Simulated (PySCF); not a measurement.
# CH5BF2Si: results and run times by method

CH5BF2Si (SMILES FB[SiH2]CF) has 10 atoms, and is taken here as neutral and with spin multiplicity 1. A run at the G₀W₀@BP86/ANO-RCC-VDZP level (99 basis functions) took 2.0 min in PySCF, on 1 thread of an Intel Xeon Platinum 8375C (Ice Lake). Every run below took under five minutes.

Neighbour distances include: Si–C 1.93 Å, B–Si 1.98 Å, C–F 1.38 Å, B–F 1.32 Å. Single point, run with PySCF 2.14.0. Settings: ANO-RCC-VDZP (99 functions); sfX2C. G₀W₀@BP86 took 2.0 min on 1 thread of an Intel Xeon Platinum 8375C (Ice Lake). Result: HOMO–LUMO gap 9.95 eV.

The GW gap is that between quasiparticle levels.

Another geometry was used too. Neighbour distances include: Si–C 1.93 Å, B–Si 1.98 Å, C–F 1.39 Å, B–F 1.31 Å. NMR calculation with field gradients, run with PySCF 2.14.0 (with in-house routines). Settings: pcSseg-1 (117 functions); density fitting. PBE0 took 9.2 s on 1 thread of an Arm Neoverse V1. Result: mean C shielding 107.9 ppm, mean H shielding 26.76 ppm, HOMO–LUMO gap 6.43 eV.

The G₀W₀@BP86/ANO-RCC-VDZP run was launched with `OMP_NUM_THREADS=1 python calc.py`.

Times are wall-clock times, each measured once on a host shared with other jobs, which makes it rough. The results hold for the settings shown, and need not be converged.
